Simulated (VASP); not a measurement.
# What PBE and r²SCAN cost for K3Lu3Hg2

The system is a crystal of composition K3Lu3Hg2. A run at the r²SCAN level (8 atoms, 6×6×6 k mesh) needed 41 min in VASP, with 1 MPI rank on an Intel Xeon.

Cell: 8 atoms, space group P-6m2, edges of 6.847, 6.847 and 6.405 Å, angles of 90°, 90° and 120°, 32.50 Å³ per atom. Single points with forces and stress, computed with VASP 6.6.1. Settings: a 6×6×6 k mesh; no spin polarisation.

| Method | Basis | Gap (eV) | Pressure (GPa) | Largest force (eV/Å) | Wall time | Hardware | Notes |
| --- | --- | --- | --- | --- | --- | --- | --- |
| PBE | PAW (Hg, K_sv, Lu), 600 eV | none | 0.1 | 0.003 | 13 min | 1 MPI rank, AMD EPYC (Zen 5) |  |
| r²SCAN | PAW (Hg, K_sv, Lu), 660 eV | none | −0.9 | 0.074 | 41 min | 1 MPI rank, Intel Xeon | also fields on a grid |

No cost ratio is given, since the runs differ in hardware and settings. The time of r²SCAN includes a first step with PBE, which took 14 min.

Each step of the r²SCAN run was launched with `mpirun -np 1 vasp_std > vasp.out`.

Each time is the wall time of a single run on a shared host, where other jobs can slow it. The results hold for the settings shown, and need not be converged.
